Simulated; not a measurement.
# C7H4: results and run times by method

C7H4 has 11 atoms, and is taken here as neutral and with spin multiplicity 1. A run at the CCSD(T)/def2-TZVP level (241 basis functions) finished in 4.6 min, on 4 threads of an Intel Xeon Platinum 8259CL (Cascade Lake), building on an earlier run. Every run below took under five minutes.

Neighbour distances: C–C 1.37 to 1.43 Å, C–H 1.09 to 1.10 Å. Single points, run with an electronic-structure code. Settings: def2-TZVP (241 functions); no search from other starts; started from an earlier run. Each run used 4 threads of an Intel Xeon Platinum 8259CL (Cascade Lake).

| Method | Energy (hartree) | Correlation energy (hartree) | HOMO–LUMO gap (eV) | Dipole (D) | Wall time | Notes |
| --- | --- | --- | --- | --- | --- | --- |
| PBE-D4 | −268.69045 | – | 1.28 | 2.93 | 2.9 s | also forces |
| r²SCAN-D4 | −268.86293 | – | 1.50 | – | 3.5 s |  |
| CAM-B3LYP-D4 | −268.86045 | – | 5.28 | – | 4.5 s |  |
| PBE0-D4 | −268.69763 | – | 3.04 | – | 3.0 s |  |
| ωB97M-V | −268.90896 | – | 7.05 | – | 8.0 s |  |
| RPA@PBE | −268.86231 | −1.68283 | – | – | 4.9 s | 7 frozen orbitals |
| CCSD(T) | −268.39939 | −1.14663 | – | – | 4.6 min | 7 frozen orbitals |

No ratio to PBE-D4 is drawn for the higher levels, since the runs differ in settings.

The CCSD(T) run was launched with `dft run in.yaml --threads 4 --pin off --events-out ev --progress --plain --max-ram 4787MiB`.

Each time is the wall time of a single run on a shared host, where other jobs can slow it. The program was a development build of December 2026, and later builds may differ in speed. The results hold for the settings shown, and need not be converged.
